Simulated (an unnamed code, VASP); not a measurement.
# In8Ge16P8: results and run times by method

The system is an interface cell of composition In8Ge16P8. A run at the HSE06 level (32 atoms, 4×3×1 k mesh) needed 34 s in the unnamed code, on one NVIDIA H100 GPU and 11 threads of an AMD EPYC 7R13 (Zen 3).

Cell: 32 atoms, edges of 4.156, 5.878 and 32.449 Å, angles of 90°. Single points with forces, populations and analysis of states, run with the unnamed code. Settings: a 4×3×1 k mesh; no spin polarisation. Hardware for each run: one NVIDIA H100 GPU and 11 threads of an AMD EPYC 7R13 (Zen 3).
- r²SCAN (plane waves to 500 eV with PAW): 4.6 s; gap 0.15 eV, largest force 0.074 eV/Å
- HSE06 (plane waves to 420 eV with PAW; also fields on a grid): 34 s; gap 0.45 eV, largest force 0.061 eV/Å

No ratio is drawn from the two times, since the runs differ in settings.

Another structure of this composition: 32 atoms, edges of 4.048, 5.724 and 32.486 Å, angles of 90°. Single point with forces and stress, computed with VASP 6.6.1. Settings: plane waves to 410 eV with PAW (Ge_d, In_d, P); an 8×6×1 k mesh; no spin polarisation; LDA. Result: gap 0.08 eV, largest force 0.007 eV/Å.

The HSE06 run was launched with `dft run in.yaml --threads 11 --pin off --max-ram 112100MiB --runs-dir r --events-out ev --progress --plain --backend cuda --devices 0, --max-vram 75GiB`.

Each time is the wall time of a single run on a host shared with other jobs, which makes it rough. Other jobs may have used the GPU too. The times of the unnamed code are those of a development build of December 2026. Gaps lie between the cell's highest filled and lowest empty level on the k mesh. The results hold for the settings shown, and need not be converged.
